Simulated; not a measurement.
# Timings for Mg32S32F: PBEsol and HSE06

The system is a supercell of composition Mg32S32F. A run at the HSE06 level (65 atoms, 1×1×1 shifted k mesh) needed 47 s, on one NVIDIA GB300 GPU and 8 threads of an Arm Neoverse V2. Every run below took under a minute.

Cell: 65 atoms, edges of 10.364 Å, angles of 90°, 17.13 Å³ per atom. Single point with forces, populations and analysis of states, run with an electronic-structure code. Settings: plane waves to 420 eV with PAW; a 1×1×1 shifted k mesh; spin-polarised; symmetry off. HSE06 took 47 s on one NVIDIA GB300 GPU and 8 threads of an Arm Neoverse V2. Result: gap 1.89 eV, largest force 0.221 eV/Å, net moment 1.00 μB.

Starting cell: 65 atoms, edges of 10.364 Å, angles of 90°, 17.13 Å³ per atom. Its atoms' positions may differ from those above. Relaxation of the atoms, computed with an electronic-structure code. Further output: populations. Settings: plane waves to 420 eV with PAW; a 1×1×1 shifted k mesh; spin-polarised; symmetry off. PBEsol took 17 s on one NVIDIA GB300 GPU and 8 threads of an Arm Neoverse V2. Result: gap 0.62 eV, net moment 1.00 μB.

The HSE06 run was launched with `dft run in.yaml --threads 8 --pin off --max-ram 118750MiB --runs-dir r --events-out ev --progress --plain --backend cuda --devices 0,`.

Each time is the wall time of a single run on a shared host, where other jobs can slow it. Other jobs may have used the GPU too. The program was a development build of December 2026, and later builds may differ in speed. With spin, its times can include a search for a lower state. Gaps lie between the cell's highest filled and lowest empty level on the k mesh. Results belong to these settings; their convergence is not shown here.
